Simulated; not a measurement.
# How long does r²SCAN take for CaCd3Se4?

The system is a crystal of composition CaCd3Se4. A run at the r²SCAN level (8 atoms, 4×4×4 k mesh) finished in 14 s, on 2 threads of an Arm Neoverse V2. Every run below took under a minute.

Cell: 8 atoms, space group Pm-3m, edges of 5.754 Å, angles of 90°, 23.82 Å³ per atom. Single points with forces, stress and bands on a path, computed with an electronic-structure code. Settings: a 4×4×4 k mesh; no spin polarisation. Hardware for each run: 2 threads of an Arm Neoverse V2.

| Method | Basis | Gap (eV) | Pressure (GPa) | Wall time |
| --- | --- | --- | --- | --- |
| PBE | PAW, 420 eV | none | 1.5 | 5.8 s |
| r²SCAN | PAW, 500 eV | 0.02 | 0.0 | 14 s |

No cost ratio is given, since the runs differ in settings.

The r²SCAN run was launched with `dft run input.yaml --threads 2 --pin off --max-ram 3686MiB --backend cpu --events-out ev --progress --plain --runs-dir out`.

Times are wall-clock times, each measured once on a shared host, where other jobs can slow it. The program was a development build of December 2026, and later builds may differ in speed. Gaps are read on the k mesh, which can miss the band edges. The results hold for the settings shown, and need not be converged.
